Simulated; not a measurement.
# C2H2NSi at 6 levels of theory: results, times and hardware

C2H2NSi has 6 atoms, and is taken here as neutral and with spin multiplicity 2. A run at the CCSD(T)/def2-TZVPP level (163 basis functions) finished in 1.7 min, on 2 threads of an Arm Neoverse V1.

Neighbour distances include: Si–N 1.57 Å, Si–C 1.80 Å, C–C 1.34 Å, N–H 1.01 Å. Single points, computed with an electronic-structure code. Settings: def2-TZVPP (163 functions); unrestricted. Each one ran with 2 threads of an Arm Neoverse V1.
- PBE-D4: 2.7 s; energy −421.25375 hartree
- r²SCAN-D4: 7.0 s; energy −421.45832 hartree
- B3LYP-D4: 3.9 s; energy −421.58281 hartree
- PBE0-D4: 3.7 s; energy −421.27769 hartree
- ωB97M-V: 13 s; energy −421.49080 hartree
- CCSD(T) (8 frozen orbitals): 1.7 min; energy −420.82858 hartree, correlation energy −0.64644 hartree

No ratio to PBE-D4 is drawn for the higher levels, because of different settings or searches for a lower state.

The CCSD(T) run was launched with `dft run in.yaml --threads 2 --pin off --events-out ev --progress --plain --max-ram 4352MiB`.

Each time is the wall time of a single run on a host shared with other jobs, which makes it rough. The times of the program are those of a development build of December 2026. Unless noted, its times include a search for a lower state from other starts. The results hold for the settings shown, and need not be converged.
